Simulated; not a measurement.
# Li2CrO4 at 2 levels of theory: results, times and hardware

The system is a periodic cell of composition Li2CrO4. A run at the r²SCAN level (14 atoms, 5×4×3 k mesh) needed 56 s, on 1 thread of an Intel Xeon 6975P-C (Granite Rapids). Every run below took under a minute.

Cell: 14 atoms, space group P1, edges of 5.193, 5.286 and 7.773 Å, angles of 82.8°, 70.8° and 65.9°, 13.14 Å³ per atom. Single points with forces, stress, populations and field gradients, run with an electronic-structure code. Settings: a 5×4×3 k mesh; no spin polarisation. Each run used 1 thread of an Intel Xeon 6975P-C (Granite Rapids).

| Method | Basis | Gap (eV) | Pressure (GPa) | Largest force (eV/Å) | Wall time |
| --- | --- | --- | --- | --- | --- |
| PBE | PAW, 420 eV | 2.37 | −2.2 | 0.659 | 28 s |
| r²SCAN | PAW, 500 eV | 2.60 | −5.8 | 1.271 | 56 s |

No cost ratio is given, since the runs differ in settings. The forces show that the atoms are well away from equilibrium.

The r²SCAN run was launched with `dft run input.yaml --threads 1 --pin off --max-ram 2560MiB --backend cpu --events-out ev --progress --plain --runs-dir out`.

Times are wall-clock times, each measured once on a host shared with other jobs, which makes it rough. The times of the program are those of a development build of December 2026. Gaps are read on the k mesh, which can miss the band edges. The results hold for the settings shown, and need not be converged.
